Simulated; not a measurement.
# How long does r²SCAN take for CeMn?

The system is a crystal of composition CeMn. A run at the r²SCAN level (2 atoms, 10×10×10 k mesh) took 2.2 min, on 2 threads of an Arm Neoverse V2.

Cell: 2 atoms, space group Pm-3m, edges of 3.475 Å, angles of 90°, 20.98 Å³ per atom. Single points with forces and stress, run with an electronic-structure code. Settings: a 10×10×10 k mesh. Each one ran with 2 threads of an Arm Neoverse V2.

| Method | Basis | Gap (eV) | Pressure (GPa) | Net moment (μB) | Wall time | Notes |
| --- | --- | --- | --- | --- | --- | --- |
| PBE | PAW, 420 eV | none | −8.3 | – | 1.3 s | no spin polarisation |
| r²SCAN | PAW, 500 eV | none | 6.8 | 2.27 | 2.2 min | spin-polarised; also populations and fields on a grid |

No cost ratio is given, since the runs differ in settings.

The r²SCAN run was launched with `dft run input.yaml --threads 2 --pin off --max-ram 2662MiB --backend cpu --events-out ev --progress --plain --runs-dir out`.

Each time is the wall time of a single run on a shared host, where other jobs can slow it. The times of the program are those of a development build of December 2026. With spin, its times can include a search for a lower state. Some runs may not have reached the lowest state. Results belong to these settings; their convergence is not shown here.
